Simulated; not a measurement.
The cost of calculations on CH4BFSe

CH4BFSe has 8 atoms, and is taken here with a charge of +1 and with spin multiplicity 2. A run at the B3LYP/6-31G* level (88 basis functions) needed 19 s, on 1 thread of an Arm Neoverse V2. Every run below took under a minute.

Neighbour distances include: B–Se 1.95 Å, B–F 1.33 Å, B–C 1.56 Å, Se–H 1.47 Å. Single points, run with an electronic-structure code. Settings: unrestricted. Each run used 1 thread of an Arm Neoverse V2.

Method  Basis                  Energy (hartree)  Wall time
HF      STO-3G (37 functions)  −2535.53993       0.72 s
B3LYP   6-31G* (88 functions)  −2566.23478       19 s

No cost ratio is given, since the runs differ in settings.

The B3LYP/6-31G* run was launched with:
    dft run molecule.yaml --threads 1 --pin off --max-ram 2610MiB --events-out events.jsonl --progress --plain --runs-dir runs

Each time is the wall time of a single run on a host shared with other jobs, which makes it rough. The times of the program are those of a development build of December 2026. Unless noted, its times include a search for a lower state from other starts. Results belong to these settings; their convergence is not shown here.
